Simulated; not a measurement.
# How long does CCSD(T) take for CH3MgNS?

CH3MgNS has 7 atoms, and is taken here as neutral and with spin multiplicity 1. A run at the CCSD(T)/def2-TZVPP level (178 basis functions) finished in 32 s, on 2 threads of an Intel Xeon Platinum 8375C (Ice Lake).

Neighbour distances include: Mg–S 2.28 Å, Mg–N 1.86 Å, C–N 1.24 Å, S–H 1.35 Å. Single points, computed with an electronic-structure code. Settings: def2-TZVPP (178 functions). Each run used 2 threads of an Intel Xeon Platinum 8375C (Ice Lake).

| Method | Energy (hartree) | Correlation energy (hartree) | HOMO–LUMO gap (eV) | Wall time | Notes |
| --- | --- | --- | --- | --- | --- |
| PBE-D4 | −692.60174 | – | – | 1.4 s |  |
| r²SCAN-D4 | −692.90473 | – | – | 2.5 s |  |
| B3LYP-D4 | −693.06367 | – | – | 1.7 s |  |
| PBE0-D4 | −692.65599 | – | 4.73 | 1.8 s |  |
| ωB97M-V | −692.94208 | – | – | 5.5 s |  |
| CCSD(T) | −692.08855 | −0.79786 | – | 32 s | 8 frozen orbitals |

On like hardware and at like settings, r²SCAN-D4 took about 1.9 times as long as PBE-D4, ωB97M-V about 4.1 times and CCSD(T) about 24 times.

The CCSD(T) run was launched with `dft run in.yaml --threads 2 --pin off --events-out ev --progress --plain --max-ram 4352MiB`.

Times are wall-clock times, each measured once on a shared host, where other jobs can slow it. The times of the program are those of a development build of December 2026. Unless noted, its times include a search for a lower state from other starts. Results belong to these settings; their convergence is not shown here.
